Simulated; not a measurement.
# C3H10AlClO: results and run times by method

C3H10AlClO has 16 atoms, and is taken here as neutral and with spin multiplicity 1. A run at the r²SCAN-D4/def2-SVP level (142 basis functions) took 2.6 s, on 2 threads of an Arm Neoverse V2. Every run below took under ten seconds.

Neighbour distances include: Al–Cl 2.04 Å, Al–O 1.94 Å, Al–C 2.04 Å, C–O 1.41 to 1.44 Å. No bond of normal length joins C3H8AlClO, H and H, which come within 0.80 Å. Single points, run with an electronic-structure code. Hardware for each run: 2 threads of an Arm Neoverse V2.
- r²SCAN-D4 (def2-SVP, 142 functions; no search from other starts): 2.6 s; energy −897.68822 hartree, HOMO–LUMO gap 6.20 eV
- HF (STO-3G, 48 functions): 0.24 s; energy −885.56691 hartree

No ratio is drawn from the two times, since the runs differ in settings.

The r²SCAN-D4/def2-SVP run was launched with `dft run input.yaml --threads 2 --pin off --max-ram 6090MiB --events-out events.jsonl --progress --plain --runs-dir runs`.

Each time is the wall time of a single run on a host shared with other jobs, which makes it rough. The times of the program are those of a development build of December 2026. Unless noted, its times include a search for a lower state from other starts. The results hold for the settings shown, and need not be converged.
